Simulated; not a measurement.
# Timings for BSiHCl: PBE0 and CCSD(T)

BSiHCl has 4 atoms, and is taken here as neutral and with spin multiplicity 2. A run at the CCSD(T)/def2-TZVP level (111 basis functions) took 6.6 s, on 2 threads of an Arm Neoverse V1.

Neighbour distances: B–Cl 1.71 Å, B–Si 1.85 Å, Si–H 1.71 Å, B–H 1.38 Å. Single points, run with an electronic-structure code. Settings: unrestricted. Each run used 2 threads of an Arm Neoverse V1.
- PBE0 (def2-TZVPD, 135 functions; also forces): 4.8 s; energy −774.80190 hartree, dipole 0.07 D
- CCSD(T) (def2-TZVP, 111 functions; 11 frozen orbitals): 6.6 s; energy −774.09353 hartree, correlation energy −0.42847 hartree

No ratio is drawn from the two times, since the runs differ in settings.

The CCSD(T)/def2-TZVP run was launched with `dft run input.yaml --threads 2 --pin off --max-ram 4350MiB --events-out events.jsonl --progress --plain --runs-dir runs`.

Each time is the wall time of a single run on a shared host, where other jobs can slow it. The times of the program are those of a development build of December 2026. Unless noted, its times include a search for a lower state from other starts. The results hold for the settings shown, and need not be converged.
